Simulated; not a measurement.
How long does CCSD(T) take for C2H4BSi?

C2H4BSi has 8 atoms, and is taken here with a charge of +1 and with spin multiplicity 1. A run at the CCSD(T)/def2-TZVPP level (191 basis functions) needed 24 s, on 2 threads of an Intel Xeon Platinum 8488C (Sapphire Rapids). Every run below took under a minute.

Neighbour distances include: B–Si 1.87 Å, C–C 1.30 Å, B–C 1.38 Å, Si–H 1.47 Å. Single points, run with an electronic-structure code. Settings: def2-TZVPP (191 functions). Each one ran with 2 threads of an Intel Xeon Platinum 8488C (Sapphire Rapids).

Method     Energy (hartree)  Correlation energy (hartree)  HOMO–LUMO gap (eV)  Wall time  Notes
PBE-D4     −392.30787        –                             –                   1.3 s
r²SCAN-D4  −392.50456        –                             –                   2.3 s
B3LYP-D4   −392.63835        –                             –                   1.6 s
PBE0-D4    −392.33899        –                             3.68                1.6 s
ωB97M-V    −392.51922        –                             –                   4.6 s
CCSD(T)    −391.89865        −0.55459                      –                   24 s       8 frozen orbitals

With matching settings and hardware, r²SCAN-D4 took about 1.8 times as long as PBE-D4, ωB97M-V about 3.5 times and CCSD(T) about 18 times.

The CCSD(T) run was launched with:
    dft run in.yaml --threads 2 --pin off --events-out ev --progress --plain --max-ram 4352MiB

Each time is the wall time of a single run on a shared host, where other jobs can slow it. The times of the program are those of a development build of December 2026. Unless noted, its times include a search for a lower state from other starts. Results belong to these settings; their convergence is not shown here.
